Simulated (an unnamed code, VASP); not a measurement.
# The cost of calculations on Al14Si18C18N14

The system is an interface cell of composition Al14Si18C18N14. A run at the HSE06 level (64 atoms, 3×4×1 k mesh) took 76 s in the unnamed code, on one NVIDIA H100 GPU and 4 threads of an AMD EPYC 7R13 (Zen 3).

Cell: 64 atoms, edges of 5.110, 3.114 and 42.633 Å, angles of 90°. Single points with forces, populations and analysis of states, run with the unnamed code. Settings: a 3×4×1 k mesh; no spin polarisation. Hardware for each run: one NVIDIA H100 GPU and 4 threads of an AMD EPYC 7R13 (Zen 3).

| Method | Basis | Gap (eV) | Largest force (eV/Å) | Wall time |
| --- | --- | --- | --- | --- |
| r²SCAN | PAW, 500 eV | 2.99 | 0.046 | 11 s |
| HSE06 | PAW, 420 eV | 3.52 | 0.061 | 76 s |

No ratio is drawn from the two times, since the runs differ in settings.

Another structure of this composition: 64 atoms, edges of 5.110, 3.114 and 42.631 Å, angles of 90°. Single point with forces and stress, run with VASP 6.6.1. Settings: plane waves to 520 eV with PAW (Al, C, N, Si); a 4×6×1 k mesh; no spin polarisation. PBEsol result: gap 2.26 eV, largest force 1.912 eV/Å.

The forces show that the atoms are well away from equilibrium.

The HSE06 run was launched with `dft run in.yaml --threads 4 --pin off --max-ram 42750MiB --runs-dir r --events-out ev --progress --plain --backend cuda --devices 0, --max-vram 37GiB`.

Each time is the wall time of a single run on a host shared with other jobs, which makes it rough. Other jobs may have used the GPU too. The times of the unnamed code are those of a development build of December 2026. Gaps lie between the cell's highest filled and lowest empty level on the k mesh. Results belong to these settings; their convergence is not shown here.
